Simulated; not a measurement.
# How long does HSE06 take for In15HO24?

The system is a supercell of composition In15HO24 with a charge of −2 per cell. A run at the HSE06 level (40 atoms, 1×1×1 shifted k mesh) took 25 s, on 8 threads of an Intel Xeon Platinum 8488C (Sapphire Rapids), building on an earlier run. Every run below took under a minute.

Cell: 40 atoms, edges of 8.910 Å, angles of 109.5°, 13.61 Å³ per atom. Single points with forces, run with an electronic-structure code. Settings: a 1×1×1 shifted k mesh; no spin polarisation. Each one ran with 8 threads of an Intel Xeon Platinum 8488C (Sapphire Rapids).
- LDA (plane waves to 420 eV with PAW (an earlier set)): 3.1 s; gap 3.34 eV, largest force 0.557 eV/Å
- PBE (plane waves to 550 eV with PAW (an earlier set)): 4.3 s; gap 3.45 eV, largest force 0.029 eV/Å
- r²SCAN (plane waves to 500 eV with PAW (an earlier set)): 6.7 s; gap 3.95 eV, largest force 0.399 eV/Å
- HSE06 (plane waves to 420 eV with PAW (an earlier set); started from an earlier run; also populations and analysis of states): 25 s; gap 4.98 eV, largest force 0.594 eV/Å

No ratio to PBE is drawn for r²SCAN or HSE06, since the runs differ in settings. From LDA to HSE06 the gap goes from 3.34 to 4.98 eV.

The HSE06 run was launched with `dft run input.yaml --threads 8 --pin off --max-ram 19783MiB --backend cpu --events-out ev --progress --plain --runs-dir out`.

Times are wall-clock times, each measured once on a host shared with other jobs, which makes it rough. The program was a development build of December 2026, and later builds may differ in speed. Gaps lie between the cell's highest filled and lowest empty level on the k mesh. The 1×1×1 mesh is coarse, and a denser one would cost more. The results hold for the settings shown, and need not be converged.
